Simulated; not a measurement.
# AgCu4 at 8 levels of theory: results, times and hardware

AgCu4 has 5 atoms, and is taken here with a charge of −1 and with spin multiplicity 1. A run at the CCSD(T)/def2-SVPD level (170 basis functions) took 2.1 min, on 4 threads of an Arm Neoverse V1, building on an earlier run. Every run below took under five minutes.

Neighbour distances: Ag–Cu 2.49 to 2.62 Å, Cu–Cu 2.31 to 2.40 Å. Single points, computed with an electronic-structure code. Settings: no search from other starts; core potential; started from an earlier run. Each one ran with 4 threads of an Arm Neoverse V1.

| Method | Basis | Energy (hartree) | Correlation energy (hartree) | HOMO–LUMO gap (eV) | Wall time | Notes |
| --- | --- | --- | --- | --- | --- | --- |
| LDA | def2-TZVPD (232 functions) | −6698.01802 | – | 1.09 | 2.8 s |  |
| PBE-D4 | def2-TZVPD (232 functions) | −6708.33099 | – | 1.07 | 6.0 s | also forces |
| r²SCAN-D4 | def2-TZVPD (232 functions) | −6709.25707 | – | 1.23 | 12 s |  |
| PBE0-D4 | def2-TZVPD (232 functions) | −6708.25454 | – | 2.07 | 13 s |  |
| r²SCAN0-D4 | def2-TZVPD (232 functions) | −6708.97124 | – | 2.20 | 18 s |  |
| ωB97X-V | def2-TZVPD (232 functions) | −6708.51705 | – | 4.85 | 25 s |  |
| MP2 | def2-TZVPD (232 functions) | −6704.17479 | −2.30322 | – | 13 s | 36 frozen orbitals |
| CCSD(T) | def2-SVPD (170 functions) | −6702.55291 | −1.62072 | – | 2.1 min | 36 frozen orbitals |

No ratio to PBE-D4/def2-TZVPD is drawn for the higher levels, since the runs differ in settings.

The CCSD(T)/def2-SVPD run was launched with `dft run in.yaml --threads 4 --pin off --events-out ev --progress --plain --max-ram 4787MiB`.

Each time is the wall time of a single run on a shared host, where other jobs can slow it. The program was a development build of December 2026, and later builds may differ in speed. Results belong to these settings; their convergence is not shown here.
